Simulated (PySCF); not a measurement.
What BLYP and mPW1PW91 cost for C7H10BNO4

C7H10BNO4 (SMILES CC(=O)Oc1ccn(C)c1B(O)O) has 23 atoms, and is taken here as neutral and with spin multiplicity 1. An NMR calculation at the mPW1PW91/6-31G* level (202 basis functions) needed 55 s in PySCF, on 1 thread of an Intel Xeon at 2.6 GHz. Every run below took under a minute.

Neighbour distances include: C–O 1.20 to 1.39 Å, C–N 1.36 to 1.45 Å, B–O 1.37 Å, C–C 1.38 to 1.51 Å. NMR calculation, computed with PySCF 2.14.0 (with in-house routines). Settings: 6-31G* (202 functions); density fitting. mPW1PW91 took 55 s on 1 thread of an Intel Xeon at 2.6 GHz. Result: mean C shielding 97.9 ppm, mean H shielding 28.29 ppm, HOMO–LUMO gap 5.99 eV.

The geometry is the same as above. Single point, run with PySCF 2.14.0 (with in-house routines). Settings: 6-31G* (202 functions); density fitting. BLYP took 55 s on 1 thread of an Intel Xeon at 2.6 GHz. Result: energy −653.15081 hartree, HOMO–LUMO gap 3.95 eV, dipole 1.69 D.

Each time is the wall time of a single run on a shared host, where other jobs can slow it. The results hold for the settings shown, and need not be converged.
